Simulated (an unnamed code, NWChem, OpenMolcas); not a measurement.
# CH6BSb: results and run times by method

CH6BSb has 9 atoms, and is taken here with a charge of −1 and with spin multiplicity 2. A run at the CCSD(T)/def2-SVPD level (120 basis functions) needed 6.7 min in the unnamed code, on 1 thread of an Arm Neoverse V2.

Neighbour distances include: B–Sb 2.23 Å, B–C 1.55 Å, Sb–H 1.70 Å, C–H 1.09 to 1.10 Å. Single points, run with the unnamed code. Settings: def2-SVPD (120 functions); unrestricted; core potential. Each one ran with 1 thread of an Arm Neoverse V2.

| Method | Energy (hartree) | Correlation energy (hartree) | Wall time | Notes |
| --- | --- | --- | --- | --- |
| BLYP | −306.62181 | – | 23 s |  |
| PBE | −306.61693 | – | 21 s |  |
| r²SCAN | −306.78004 | – | 43 s |  |
| HF | −305.19171 | – | 12 s |  |
| MP2 | −305.58456 | −0.39286 | 12 s | 6 frozen orbitals |
| CCSD(T) | −305.65024 | −0.45853 | 6.7 min | 6 frozen orbitals |

No ratio to PBE is drawn for r²SCAN, MP2 or CCSD(T), because of different settings or searches for a lower state. The highest filled level lies above zero in at least one run, where the extra charge is then held only by the finite basis. MP2 gives 86 % of the correlation energy of CCSD(T).

The geometry is the same as above. Single points, computed with OpenMolcas 26.06. Settings: def2-SVPD (120 functions); unrestricted; core potential. Each one ran with 1 thread of an Intel Xeon Platinum 8375C (Ice Lake).

| Method | Energy (hartree) |
| --- | --- |
| PBE | −306.61693 |
| r²SCAN | −306.78005 |
| HF | −305.19171 |
| B3LYP | −306.82212 |

The highest filled level lies above zero in at least one run, where the extra charge is then held only by the finite basis.

The geometry is the same as above. Single points, computed with NWChem 7.3.0. Settings: def2-SVPD (120 functions); unrestricted; core potential. Hardware for each run: 1 thread of an AMD EPYC 9R45 (Zen 5).

| Method | Energy (hartree) | Correlation energy (hartree) | Notes |
| --- | --- | --- | --- |
| PBE | −306.61693 | – |  |
| HF | −305.19171 | – |  |
| PBE0 | −306.64867 | – |  |
| MP2 | −305.58456 | −0.39286 | 6 frozen orbitals |

At the same numerical settings on the same kind of machine, PBE0 took about as long as PBE. No ratio to PBE is drawn for MP2, since the runs differ in settings. The highest filled level lies above zero in at least one run, where the extra charge is then held only by the finite basis.

The CCSD(T) run was launched with `dft run job.yaml --threads 1 --pin off --max-ram 3480MiB --events-out events.jsonl --progress --plain --runs-dir runs`.

Times are wall-clock times, each measured once on a host shared with other jobs, which makes it rough. The times of the unnamed code are those of a development build of December 2026. Unless noted, its times include a search for a lower state from other starts. Results belong to these settings; their convergence is not shown here.
